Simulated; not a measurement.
# Timings for GaBGeSiH4: HF and r²SCAN

GaBGeSiH4 has 8 atoms, and is taken here as neutral and with spin multiplicity 1. A run at the r²SCAN-D4/def2-SVP level (116 basis functions) took 1.3 s, on 2 threads of an Intel Xeon 6975P-C (Granite Rapids). Every run below took under ten seconds.

Neighbour distances include: Ga–Ge 2.73 Å, Ge–Si 2.41 Å, Ga–Si 2.76 Å, B–Ge 1.98 Å. No bond of normal length joins GaBGeSiH3 and H, which come within 1.98 Å. Single points, run with an electronic-structure code. Each one ran with 2 threads of an Intel Xeon 6975P-C (Granite Rapids).
- r²SCAN-D4 (def2-SVP, 116 functions; no search from other starts): 1.3 s; energy −4317.79608 hartree, HOMO–LUMO gap 1.28 eV
- HF (STO-3G, 54 functions): 1.1 s; energy −4264.68175 hartree

No ratio is drawn from the two times, since the runs differ in settings.

The r²SCAN-D4/def2-SVP run was launched with `dft run input.yaml --threads 2 --pin off --max-ram 4350MiB --events-out events.jsonl --progress --plain --runs-dir runs`.

Times are wall-clock times, each measured once on a host shared with other jobs, which makes it rough. The program was a development build of December 2026, and later builds may differ in speed. Unless noted, its times include a search for a lower state from other starts. The results hold for the settings shown, and need not be converged.
